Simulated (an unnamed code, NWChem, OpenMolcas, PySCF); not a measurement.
# C3H3BN2: results and run times by method

C3H3BN2 (SMILES CB(C#N)C#N) has 9 atoms, and is taken here as neutral and with spin multiplicity 1.

Neighbour distances: C–N 1.15 Å, B–C 1.53 to 1.54 Å, C–H 1.09 to 1.10 Å. Single points, computed with the unnamed code. Settings: def2-SVP (99 functions). Hardware for each run: 1 thread of an AMD EPYC 9R45 (Zen 5).

| Method | Energy (hartree) | Correlation energy (hartree) | HOMO–LUMO gap (eV) | Wall time | Notes |
| --- | --- | --- | --- | --- | --- |
| BLYP | −250.19305 | – | 4.18 | 3.3 s |  |
| PBE | −249.95371 | – | 4.14 | 2.9 s |  |
| r²SCAN | −250.11748 | – | 4.67 | 5.4 s |  |
| HF | −248.74860 | – | 13.49 | 1.5 s |  |
| B3LYP | −250.27690 | – | 6.05 | 3.9 s |  |
| HSE06 | −249.95221 | – | 5.69 | 4.5 s |  |
| PBE0 | −249.96561 | – | 6.48 | 4.2 s |  |
| B2PLYP | −250.02250 | – | – | 5.7 s | 6 frozen orbitals |
| MP2 | −249.51546 | −0.76686 | – | 2.0 s | 6 frozen orbitals |
| RPA@PBE | −249.89370 | −1.18972 | – | 5.7 s | 6 frozen orbitals |
| CCSD(T) | −249.57710 | −0.82850 | – | 20 s | 6 frozen orbitals |

With matching settings and hardware, B2PLYP took about 1.9 times as long as PBE, MP2 about 0.67 times and RPA@PBE about 1.9 times. A ratio under one can come from fewer iterations or a quieter host. No ratio to PBE is drawn for r²SCAN or CCSD(T), since the runs differ in settings. MP2 gives 93 % of the correlation energy of CCSD(T).

Another geometry was used too. Neighbour distances: C–N 1.16 Å, B–C 1.54 to 1.55 Å, C–H 1.10 to 1.11 Å. NMR calculations, computed with PySCF 2.14.0 (with in-house routines). Settings: pcSseg-2 (258 functions); density fitting. Each run used 1 thread of an Arm Neoverse V1.

| Method | Mean C shielding (ppm) | Mean H shielding (ppm) | HOMO–LUMO gap (eV) |
| --- | --- | --- | --- |
| PBE | 83.1 | 29.75 | 4.08 |
| B3LYP | 85.3 | 30.05 | 5.95 |

Neighbour distances: C–N 1.15 Å, B–C 1.53 to 1.54 Å, C–H 1.09 to 1.10 Å. Single points, computed with OpenMolcas 26.06. Settings: def2-SVP (99 functions). Each run used 1 thread of an Intel Xeon Platinum 8259CL (Cascade Lake).

| Method | Energy (hartree) | Correlation energy (hartree) | HOMO–LUMO gap (eV) | Dipole (D) | Notes |
| --- | --- | --- | --- | --- | --- |
| PBE | −249.95371 | – | 4.14 | 3.47 | also forces |
| r²SCAN | −250.11747 | – | 4.67 | 3.60 | also forces |
| HF | −248.74860 | – | 13.49 | 3.69 | also forces |
| B3LYP | −250.27690 | – | 6.05 | 3.49 | also forces |
| B2PLYP | −250.02250 | – | – | – | 6 frozen orbitals |
| MP2 | −249.51546 | −0.76686 | – | – | 6 frozen orbitals |
| CCSD(T) | −249.57710 | −0.82850 | – | – | 6 frozen orbitals; Cholesky decomposition |

The geometry is the same as just above. Single points, run with NWChem 7.3.0. Settings: def2-SVP (99 functions). Hardware for each run: 1 thread of an Intel Xeon 6975P-C (Granite Rapids).

| Method | Energy (hartree) | Correlation energy (hartree) | HOMO–LUMO gap (eV) | Dipole (D) | Notes |
| --- | --- | --- | --- | --- | --- |
| PBE | −249.95372 | – | 4.14 | 3.47 | also forces |
| HF | −248.74860 | – | – | – | also forces |
| B3LYP | −250.27690 | – | 6.05 | 3.49 | also forces |
| MP2 | −249.51546 | −0.76686 | – | – | 6 frozen orbitals; also forces |
| CCSD(T) | −249.57710 | −0.82850 | – | – | 6 frozen orbitals |

At the same numerical settings on the same kind of machine, B3LYP took about as long as PBE. No ratio to PBE is drawn for MP2 or CCSD(T), since the runs differ in settings. MP2 gives 93 % of the correlation energy of CCSD(T).

The CCSD(T)/def2-SVP (NWChem) run was launched with `nwchem mymol.nw > mymol.out`.

Times are wall-clock times, each measured once on a host shared with other jobs, which makes it rough. The unnamed code was a development build of December 2026, and later builds may differ in speed. Unless noted, its times include a search for a lower state from other starts. Results belong to these settings; their convergence is not shown here.
